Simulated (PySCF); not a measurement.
# Timings for C6H8O2SSi: B97-2 and PBE0

C6H8O2SSi (SMILES c1csc([SiH]2OCCO2)c1) has 18 atoms, and is taken here as neutral and with spin multiplicity 1. An NMR calculation at the PBE0/pcSseg-1 level (224 basis functions) needed 48 s in PySCF, on 1 thread of an Arm Neoverse V1. Every run below took under a minute.

Neighbour distances include: C–S 1.71 to 1.73 Å, Si–O 1.68 Å, Si–C 1.85 Å, C–O 1.41 to 1.42 Å. NMR calculations, computed with PySCF 2.14.0 (with in-house routines). Settings: pcSseg-1 (224 functions); density fitting. Each run used 1 thread of an Arm Neoverse V1.
- B97-2: 46 s; mean C shielding 70.9 ppm, mean H shielding 25.94 ppm, HOMO–LUMO gap 5.85 eV
- PBE0 (continuum solvent, benzene): 48 s; mean C shielding 69.1 ppm, mean H shielding 25.70 ppm, HOMO–LUMO gap 6.14 eV

No ratio is drawn from the two times, since the runs differ in settings.

Times are wall-clock times, each measured once on a shared host, where other jobs can slow it. Results belong to these settings; their convergence is not shown here.
